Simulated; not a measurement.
# The cost of calculations on Zr2O4

Zr2O4 has 6 atoms, and is taken here as neutral and with spin multiplicity 3, which need not be its ground state. A run at the PBE0-D4/def2-TZVPD level (240 basis functions) finished in 26 s, on 4 threads of an Arm Neoverse V2.

Neighbour distances: Zr–Zr 3.02 Å, Zr–O 1.81 to 2.01 Å. Single points, computed with an electronic-structure code. Settings: def2-TZVPD (240 functions); unrestricted; no search from other starts; core potential. Hardware for each run: 4 threads of an Arm Neoverse V2.
- PBE-D4 (started from an earlier run): 15 s; energy −395.07761 hartree
- r²SCAN-D4 (started from an earlier run): 41 s; energy −395.23744 hartree
- PBE0-D4: 26 s; energy −394.96505 hartree

No ratio to PBE-D4 is drawn for r²SCAN-D4 or PBE0-D4, because of different settings or a start from an earlier run.

The PBE0-D4 run was launched with `dft run in.yaml --threads 4 --pin off --events-out ev --progress --plain --max-ram 4787MiB`.

Each time is the wall time of a single run on a host shared with other jobs, which makes it rough. The times of the program are those of a development build of December 2026. Results belong to these settings; their convergence is not shown here.
